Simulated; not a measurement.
# Timings for C2HF2MgO: HF and r²SCAN

C2HF2MgO has 7 atoms, and is taken here with a charge of +1 and with spin multiplicity 1. A run at the r²SCAN-D4/def2-SVP level (93 basis functions) needed 1.5 s, on 2 threads of an Intel Xeon at 2.7 GHz. Every run below took under ten seconds.

Neighbour distances include: Mg–F 2.08 Å, Mg–C 2.61 Å, C–F 1.37 Å, C–O 1.14 Å. Single points, run with an electronic-structure code. Each run used 2 threads of an Intel Xeon at 2.7 GHz.
- r²SCAN-D4 (def2-SVP, 93 functions; no search from other starts): 1.5 s; energy −550.89979 hartree
- HF (STO-3G, 35 functions): 0.20 s; energy −542.22695 hartree

No cost ratio is given, since the runs differ in settings.

The r²SCAN-D4/def2-SVP run was launched with `dft run input.yaml --threads 2 --pin off --max-ram 4350MiB --events-out events.jsonl --progress --plain --runs-dir runs`.

Each time is the wall time of a single run on a shared host, where other jobs can slow it. The times of the program are those of a development build of December 2026. Unless noted, its times include a search for a lower state from other starts. The results hold for the settings shown, and need not be converged.
